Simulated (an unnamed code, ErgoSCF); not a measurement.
# The cost of calculations on CH4O

CH4O has 6 atoms, and is taken here with a charge of −1 and with spin multiplicity 2. A run at the MP2/pcseg-3 level (252 basis functions) finished in 70 s in the unnamed code, on 1 thread of an Arm Neoverse V2. Every run below took under five minutes.

Neighbour distances: C–O 1.41 Å, O–H 0.96 Å, C–H 1.09 to 1.10 Å. Single points, run with the unnamed code. Settings: unrestricted.

| Method | Basis | Energy (hartree) | Correlation energy (hartree) | Wall time | Hardware | Notes |
| --- | --- | --- | --- | --- | --- | --- |
| MP2 | pcseg-3 (252 functions) | −115.50069 | −0.46616 | 70 s | 1 thread, Arm Neoverse V2 | 2 frozen orbitals |
| full CI | STO-3G (14 functions) | −113.10761 | – | 1.3 s | 1 thread, AMD EPYC 9B45 (Zen 5) | 2 frozen orbitals; density fitting; low accuracy setting |

No cost ratio is given, since the runs differ in hardware and settings.

The geometry is the same as above. Single point, run with ErgoSCF 3.8. Settings: 6-311G(2df,2pd) (116 functions); unrestricted. KT2 took 76 s on 1 thread of an Arm Neoverse V2. Result: energy −117.41000 hartree.

Another geometry was used too. Neighbour distances: C–O 1.41 Å, O–H 0.97 Å, C–H 1.10 to 1.11 Å. Single point, run with the unnamed code. Settings: def2-TZVPD (113 functions); unrestricted; no search from other starts. PBE0 took 9.1 s on 1 thread of an AMD EPYC (Zen 3). Result: energy −115.59284 hartree.

The MP2/pcseg-3 run was launched with `dft run job.yaml --threads 1 --pin off --max-ram 3480MiB --events-out events.jsonl --progress --plain --runs-dir runs`.

Each time is the wall time of a single run on a shared host, where other jobs can slow it. The times of the unnamed code are those of a development build of December 2026. Unless noted, its times include a search for a lower state from other starts. Results belong to these settings; their convergence is not shown here.
